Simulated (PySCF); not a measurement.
# C2H7FGaN: results and run times by method

C2H7FGaN (SMILES C[N](C)[GaH][F]) has 12 atoms, and is taken here as neutral and with spin multiplicity 1. A TDDFT calculation at the PBE0/def2-SVPD level (177 basis functions) finished in 20 s in PySCF, on 1 thread of an Arm Neoverse V1. Every run below took under a minute.

Neighbour distances include: Ga–F 1.74 Å, Ga–N 1.83 Å, C–N 1.45 Å, Ga–H 1.53 Å. TDDFT calculations with polarisability, run with PySCF 2.14.0 (with in-house routines). Settings: density fitting. Each one ran with 1 thread of an Arm Neoverse V1.
- LC-ωPBE (aug-pcSseg-1, 217 functions; 6 singlets and 5 triplets; Tamm–Dancoff): 46 s; lowest singlet excitation 5.83 eV, HOMO–LUMO gap 9.95 eV
- PBE0 (def2-SVPD, 177 functions; 6 singlets and 2 triplets): 20 s; lowest singlet excitation 5.12 eV, HOMO–LUMO gap 5.98 eV

No ratio is drawn from the two times, since the runs differ in settings.

Each time is the wall time of a single run on a shared host, where other jobs can slow it. Results belong to these settings; their convergence is not shown here.
